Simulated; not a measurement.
# How long does CCSD(T) take for SiNSF?

SiNSF (SMILES FSN=[Si]) has 4 atoms, and is taken here as neutral and with spin multiplicity 1. A run at the CCSD(T)/def2-TZVPP level (146 basis functions) finished in 37 s, on 1 thread of an Arm Neoverse V1. Every run below took under a minute.

Neighbour distances: S–F 1.71 Å, N–S 1.59 Å, Si–N 1.62 Å. Single points, computed with an electronic-structure code. Hardware for each run: 1 thread of an Arm Neoverse V1.

| Method | Basis | Energy (hartree) | Wall time | Notes |
| --- | --- | --- | --- | --- |
| r²SCAN-D4 | def2-SVP (64 functions) | −841.75645 | 1.5 s | no search from other starts |
| HF | STO-3G (28 functions) | −830.45069 | 0.14 s |  |

No cost ratio is given, since the runs differ in settings.

Another geometry was used too. Neighbour distances: S–F 1.67 Å, N–S 1.60 Å, Si–N 1.62 Å. Single point, run with an electronic-structure code. Settings: def2-TZVPP (146 functions). CCSD(T) (12 frozen orbitals) took 37 s on 1 thread of an Arm Neoverse V1. Result: energy −841.14637 hartree, correlation energy −0.77440 hartree.

The CCSD(T)/def2-TZVPP run was launched with `dft run input.yaml --threads 1 --pin off --max-ram 2610MiB --events-out events.jsonl --progress --plain --runs-dir runs`.

Each time is the wall time of a single run on a host shared with other jobs, which makes it rough. The program was a development build of December 2026, and later builds may differ in speed. Unless noted, its times include a search for a lower state from other starts. Results belong to these settings; their convergence is not shown here.
